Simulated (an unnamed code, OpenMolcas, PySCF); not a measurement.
# N2H at 19 levels of theory: results, times and hardware

N2H has 3 atoms, and is taken here with a charge of +1 and with spin multiplicity 1. A run at the CCSD(T)/def2-QZVPP level (144 basis functions) finished in 14 s in the unnamed code, on 1 thread of an Arm Neoverse N1.

Neighbour distances: N–N 1.16 Å, N–H 1.06 Å. Single points, computed with the unnamed code.

| Method | Basis | Energy (hartree) | Correlation energy (hartree) | Wall time | Hardware | Notes |
| --- | --- | --- | --- | --- | --- | --- |
| PBE | cc-pVDZ (33 functions) | −109.58141 | – | 0.51 s | 1 thread, Arm Neoverse V1 | unrestricted |
| r²SCAN | cc-pVDZ (33 functions) | −109.63607 | – | 1.1 s | 1 thread, Arm Neoverse V1 | unrestricted |
| HF | cc-pVDZ (33 functions) | −109.09894 | – | 0.24 s | 1 thread, Arm Neoverse V1 | unrestricted |
| B3LYP | cc-pVDZ (33 functions) | −109.69384 | – | 0.54 s | 1 thread, Arm Neoverse V1 | unrestricted |
| PBE0 | cc-pVDZ (33 functions) | −109.56953 | – | 0.51 s | 1 thread, Arm Neoverse V1 | unrestricted |
| ωB97M-V | cc-pVDZ (33 functions) | −109.66887 | – | 2.0 s | 1 thread, Arm Neoverse V1 | unrestricted |
| B2PLYP | cc-pVDZ (33 functions) | −109.60824 | – | 0.84 s | 1 thread, Arm Neoverse V1 | 2 frozen orbitals; unrestricted |
| MP2 | cc-pVDZ (33 functions) | −109.42313 | −0.32746 | 0.21 s | 1 thread, Arm Neoverse V1 | 2 frozen orbitals; also forces |
| RPA@PBE | cc-pVDZ (33 functions) | −109.56637 | −0.48916 | 0.58 s | 1 thread, Arm Neoverse V1 | 2 frozen orbitals; unrestricted |
| SC-NEVPT2(2,2) | STO-3G (11 functions) | −107.85381 | – | 0.12 s | 1 thread, Arm Neoverse V1 | frozen core |
| CCSD(T) | cc-pVDZ (33 functions) | −109.44493 | −0.34926 | 0.30 s | 1 thread, Arm Neoverse V1 | 2 frozen orbitals |
| CCSD(T) | def2-QZVPP (144 functions) | −109.56441 | −0.43204 | 14 s | 1 thread, Arm Neoverse N1 | 2 frozen orbitals |
| CCSDT(Q) | cc-pVDZ (33 functions) | −109.44730 | −0.35162 | 2.6 s | 1 thread, Arm Neoverse V1 | 2 frozen orbitals |

No ratio to PBE/cc-pVDZ is drawn for the higher levels, because of different hardware or settings or searches for a lower state. ⟨S²⟩ of the unrestricted determinant reaches 0.42, against 0.00 for a pure spin state. CCSDT(Q)/cc-pVDZ lies 2.37 millihartree below CCSD(T)/cc-pVDZ.

Neighbour distances at the start: N–N 1.08 Å, N–H 1.04 Å. Geometry optimisations, computed with the unnamed code.

| Method | Basis | Energy (hartree) | Correlation energy (hartree) | Wall time | Hardware | Notes |
| --- | --- | --- | --- | --- | --- | --- |
| PBE-D4 | def2-TZVPP (76 functions) | −109.65105 | – | 0.99 s | 2 threads, Intel Xeon 6975P-C (Granite Rapids) |  |
| r²SCAN-D4 | def2-TZVPP (76 functions) | −109.70919 | – | 1.6 s | 2 threads, Intel Xeon 6975P-C (Granite Rapids) |  |
| B3LYP-D4 | def2-TZVPP (76 functions) | −109.76972 | – | 1.2 s | 2 threads, Intel Xeon 6975P-C (Granite Rapids) |  |
| B2PLYP | def2-TZVPP (76 functions) | −109.69813 | – | 2.9 s | 2 threads, Intel Xeon 6975P-C (Granite Rapids) | 2 frozen orbitals |
| MP2 | def2-TZVPP (76 functions) | −109.55603 | −0.37848 | 2.8 s | 1 thread, Intel Xeon Platinum 8488C (Sapphire Rapids) | 2 frozen orbitals |
| CCSD(T) | cc-pV(T+d)Z | −109.57307 | −0.39746 | 9.3 s | 2 threads, AMD EPYC 9R45 (Zen 5) | 2 frozen orbitals |

No ratio to PBE-D4/def2-TZVPP is drawn for the higher levels, because of different hardware or settings or possibly different numbers of steps.

Another geometry was used too. Neighbour distances: N–N 1.09 Å, N–H 1.04 Å. Single points, run with PySCF 2.14.0 (with in-house routines).

| Method | Basis | Energy (hartree) | Correlation energy (hartree) | HOMO–LUMO gap (eV) | Hardware | Notes |
| --- | --- | --- | --- | --- | --- | --- |
| PBE-D3(BJ) | ma-def2-TZVP (76 functions) | −109.65076 | – | 8.69 | 1 thread, Arm Neoverse V2 | density fitting |
| r²SCAN-D3(BJ) | ma-def2-TZVP (76 functions) | −109.70869 | – | 9.56 | 1 thread, Arm Neoverse V2 | density fitting |
| HF | aug-cc-pVTZ (115 functions) | −109.17728 | – | 21.31 | 1 thread, AMD EPYC 9R45 (Zen 5) | density fitting |
| PBE0-D3(BJ) | aug-cc-pVTZ (115 functions) | −109.64067 | – | 12.18 | 1 thread, Arm Neoverse V2 | density fitting |
| MP2 | aug-cc-pVTZ (115 functions) | −109.55776 | −0.38041 | – | 1 thread, AMD EPYC 9R45 (Zen 5) | 2 frozen orbitals |
| CCSD(T) | aug-cc-pVTZ (115 functions) | −109.57721 | −0.39987 | – | 1 thread, AMD EPYC 9R45 (Zen 5) | 2 frozen orbitals |

No ratio to PBE-D3(BJ)/ma-def2-TZVP is drawn for the higher levels, since the runs differ in hardware or settings. MP2/aug-cc-pVTZ gives 95 % of the correlation energy of CCSD(T)/aug-cc-pVTZ.

Neighbour distances: N–N 1.16 Å, N–H 1.06 Å. Single points, run with OpenMolcas 26.06. Settings: STO-3G (11 functions). Each run used 1 thread of an Arm Neoverse V2.

| Method | Energy (hartree) | Correlation energy (hartree) | HOMO–LUMO gap (eV) | Notes |
| --- | --- | --- | --- | --- |
| PBE | −108.13292 | – | 5.62 |  |
| r²SCAN | −108.20677 | – | 6.28 |  |
| HF | −107.68268 | – | 18.37 |  |
| PBE0 | −108.13619 | – | 8.83 |  |
| B2PLYP | −108.12090 | – | – | 2 frozen orbitals |
| MP2 | −107.86259 | −0.17992 | – | 2 frozen orbitals |
| CISD | −107.85406 | −0.17139 | – | 2 frozen orbitals |
| CCSD(T) | −107.87212 | −0.18945 | – | 2 frozen orbitals |

MP2 gives 95 % of the correlation energy of CCSD(T).

The CCSD(T)/def2-QZVPP run was launched with `dft run in.yaml --threads 1 --pin off --events-out ev --progress --plain --max-ram 2393MiB`.

Each time is the wall time of a single run on a host shared with other jobs, which makes it rough. The times of the unnamed code are those of a development build of December 2026. Unless noted, its times include a search for a lower state from other starts. Results belong to these settings; their convergence is not shown here.
